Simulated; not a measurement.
# The cost of calculations on PbI2

The system is a crystal of composition PbI2. A run at the r²SCAN level (6 atoms, 4×4×6 k mesh) finished in 31 s, on 2 threads of an Arm Neoverse V1. Every run below took under five minutes.

Cell: 6 atoms, space group P4_2/mnm, edges of 7.644, 7.644 and 4.808 Å, angles of 90°, 46.83 Å³ per atom. Single points with forces, stress and bands on a path, run with an electronic-structure code. Settings: a 4×4×6 k mesh; no spin polarisation. Each one ran with 2 threads of an Arm Neoverse V1.

| Method | Basis | Gap (eV) | Pressure (GPa) | Wall time |
| --- | --- | --- | --- | --- |
| PBE | PAW, 420 eV | 2.06 | 0.5 | 15 s |
| r²SCAN | PAW, 500 eV | 2.42 | 0.0 | 31 s |

No cost ratio is given, since the runs differ in settings.

Starting cell: 6 atoms, space group P4_2/mnm, edges of 6.703, 6.703 and 4.509 Å, angles of 90°, 33.77 Å³ per atom. Relaxation of cell and atoms, computed with an electronic-structure code. Further output: DOS, Bader charges, populations and fields on a grid. Settings: plane waves to 500 eV with PAW; a 4×4×6 k mesh; no spin polarisation; started from an earlier run. r²SCAN took 2.8 min on 2 threads of an Intel Xeon Platinum 8488C (Sapphire Rapids). Result: relaxed volume 46.83 Å³/atom, gap 2.43 eV.

The r²SCAN (single point) run was launched with `dft run input.yaml --threads 2 --pin off --max-ram 3686MiB --backend cpu --events-out ev --progress --plain --runs-dir out`.

Times are wall-clock times, each measured once on a shared host, where other jobs can slow it. The program was a development build of December 2026, and later builds may differ in speed. Gaps are read on the k mesh, which can miss the band edges. Results belong to these settings; their convergence is not shown here.
